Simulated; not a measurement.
# How long does r²SCAN take for C3H2OZn?

C3H2OZn has 7 atoms, and is taken here as neutral and with spin multiplicity 1. A run at the r²SCAN-D4/def2-SVP level (97 basis functions) finished in 4.8 s, on 1 thread of an Intel Xeon at 2.5 GHz (Skylake/Cascade Lake).

Neighbour distances: Zn–C 2.27 Å, C–O 1.18 Å, C–C 1.26 to 1.35 Å, C–H 1.09 Å. Single points, run with an electronic-structure code. Each run used 1 thread of an Intel Xeon at 2.5 GHz (Skylake/Cascade Lake).

| Method | Basis | Energy (hartree) | Wall time | Notes |
| --- | --- | --- | --- | --- |
| r²SCAN-D4 | def2-SVP (97 functions) | −1969.51782 | 4.8 s | no search from other starts |
| HF | STO-3G (40 functions) | −1944.24358 | 4.5 s |  |

No cost ratio is given, since the runs differ in settings.

The r²SCAN-D4/def2-SVP run was launched with `dft run input.yaml --threads 1 --pin off --max-ram 2610MiB --events-out events.jsonl --progress --plain --runs-dir runs`.

Times are wall-clock times, each measured once on a shared host, where other jobs can slow it. The times of the program are those of a development build of December 2026. Unless noted, its times include a search for a lower state from other starts. The results hold for the settings shown, and need not be converged.
